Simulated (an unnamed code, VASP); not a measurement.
# LuAs3N4: results and run times by method

The system is a crystal of composition LuAs3N4. A relaxation of cell and atoms at the r²SCAN+rVV10 level (8 atoms, 6×6×6 k mesh) took 36 min in VASP, with 1 MPI rank on an Intel Xeon.

Starting cell: 8 atoms, space group P-43m, edges of 4.942 Å, angles of 90°, 15.09 Å³ per atom. Relaxation of cell and atoms, computed with VASP 6.6.1. Settings: plane waves to 660 eV with PAW (As, Lu, N); a 6×6×6 k mesh; no spin polarisation. r²SCAN+rVV10 took 36 min with 1 MPI rank on an Intel Xeon. Result: relaxed volume 15.07 Å³/atom, no gap.

The time of r²SCAN+rVV10 includes a first relaxation with PBE, which took 8.6 min.

Starting cell: 8 atoms, space group P-43m, edges of 4.946 Å, angles of 90°, 15.13 Å³ per atom. Relaxation of cell and atoms, run with the unnamed code. Settings: plane waves to 420 eV with PAW; a 4×4×4 k mesh; no spin polarisation; PBEsol. Result: relaxed volume 15.09 Å³/atom, no gap.

Each step of the r²SCAN+rVV10 run was launched with `mpirun -np 1 vasp_std > vasp.out`.

Each time is the wall time of a single run on a shared host, where other jobs can slow it. The results hold for the settings shown, and need not be converged.
